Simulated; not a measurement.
# What PBEsol and r²SCAN cost for Ti23CdO48

The system is a supercell of composition Ti23CdO48 with a charge of −1 per cell. A run at the r²SCAN level (72 atoms, 1×1×1 shifted k mesh) needed 7.0 s, on one NVIDIA GB200 GPU and 8 threads of an Arm Neoverse V2.

Cell: 72 atoms, edges of 9.183, 9.183 and 8.817 Å, angles of 90°, 10.33 Å³ per atom. Single point with forces, populations and analysis of states, computed with an electronic-structure code. Settings: plane waves to 500 eV with PAW; a 1×1×1 shifted k mesh; spin-polarised; symmetry off. r²SCAN took 7.0 s on one NVIDIA GB200 GPU and 8 threads of an Arm Neoverse V2. Result: gap 0.15 eV, largest force 0.098 eV/Å, net moment 1.00 μB.

Starting cell: 72 atoms, edges of 9.183, 9.183 and 8.817 Å, angles of 90°, 10.33 Å³ per atom. Its atoms' positions may differ from those above. Relaxation of the atoms, computed with an electronic-structure code. Further output: populations. Settings: plane waves to 420 eV with PAW; a 1×1×1 shifted k mesh; spin-polarised; symmetry off. PBEsol took 13 s on one NVIDIA GB200 GPU and 8 threads of an Arm Neoverse V2. Result: gap 0.09 eV, net moment 0.98 μB.

The r²SCAN run was launched with `dft run in.yaml --threads 8 --pin off --max-ram 118750MiB --runs-dir r --events-out ev --progress --plain --backend cuda --devices 0, --max-vram 170GiB`.

Times are wall-clock times, each measured once on a host shared with other jobs, which makes it rough. Other jobs may have used the GPU too. The times of the program are those of a development build of December 2026. With spin, its times can include a search for a lower state. Gaps lie between the cell's highest filled and lowest empty level on the k mesh. The 1×1×1 mesh is coarse, and a denser one would cost more. The results hold for the settings shown, and need not be converged.
